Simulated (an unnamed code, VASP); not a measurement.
# BaTiB2O6: results and run times by method

The system is a crystal of composition BaTiB2O6. A run at the PBE0 level (10 atoms, 2×2×2 k mesh) took 7.6 min in VASP, with 1 MPI rank on an Intel Xeon Platinum 8488C (Sapphire Rapids).

Starting cell: 10 atoms, space group R-3, edges of 6.183 Å, angles of 47.9°, 11.92 Å³ per atom. Relaxations of cell and atoms, computed with the unnamed code. Settings: no spin polarisation.
- PBE (plane waves to 420 eV with PAW; 6×6×6 mesh): relaxed volume 12.39 Å³/atom, gap 2.54 eV
- PBEsol (plane waves to 420 eV with PAW (an earlier set); 2×2×2 mesh): relaxed volume 11.95 Å³/atom, gap 2.60 eV
- r²SCAN (plane waves to 500 eV with PAW (an earlier set); 2×2×2 mesh): relaxed volume 12.09 Å³/atom, gap 2.91 eV

No ratio to PBE is drawn for r²SCAN, since the runs differ in hardware and settings.

Another cell: 10 atoms, space group R-3, edges of 6.243 Å, angles of 47.4°, 12.09 Å³ per atom. Single points with forces and stress, run with VASP 6.6.1. Settings: a 2×2×2 k mesh. Each one ran with 1 MPI rank on an Intel Xeon Platinum 8488C (Sapphire Rapids).
- r²SCAN+SOC (plane waves to 660 eV with PAW (B, Ba_sv, O, Ti_sv); noncollinear spin; also populations): 20 min; pressure 0.9 GPa, largest force 0.071 eV/Å
- PBE0 (plane waves to 520 eV with PAW (B, Ba_sv, O, Ti_sv); PRECFOCK = Fast; no spin polarisation): 7.6 min; gap 5.06 eV, pressure −0.5 GPa, largest force 0.147 eV/Å

No ratio is drawn from the two times, since the runs differ in settings. The times of r²SCAN+SOC and PBE0 include a first step with PBE, which took 4.7 min and 28 s.

Each step of the PBE0 run was launched with `mpirun -np 1 vasp_std > vasp.out`.

Times are wall-clock times, each measured once on a shared host, where other jobs can slow it. Gaps are read on the k mesh, which can miss the band edges. The 2×2×2 mesh is coarse, and a denser one would cost more. The results hold for the settings shown, and need not be converged.
